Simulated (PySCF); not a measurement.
# How long does PBE0 take for C4H5NOS?

C4H5NOS (SMILES C=C(C#N)S(C)=O) has 12 atoms, and is taken here as neutral and with spin multiplicity 1. An NMR calculation at the PBE0/pcSseg-1 level (151 basis functions) took 13 s in PySCF, on 1 thread of an Arm Neoverse V1. Every run below took under a minute.

Neighbour distances include: S–O 1.45 Å, C–S 1.85 to 1.86 Å, C–N 1.15 Å, C–C 1.33 to 1.40 Å. NMR calculation, run with PySCF 2.14.0 (with in-house routines). Settings: pcSseg-1 (151 functions); density fitting. PBE0 took 13 s on 1 thread of an Arm Neoverse V1. Result: mean C shielding 73.1 ppm, mean H shielding 27.49 ppm, HOMO–LUMO gap 5.25 eV.

The geometry is the same as above. Single point, run with PySCF 2.14.0 (with in-house routines). Settings: def2-SVP (127 functions); density fitting. BLYP took 13 s on 1 thread of an Arm Neoverse V1. Result: energy −683.05925 hartree, HOMO–LUMO gap 2.95 eV, dipole 4.76 D.

Each time is the wall time of a single run on a shared host, where other jobs can slow it. The results hold for the settings shown, and need not be converged.
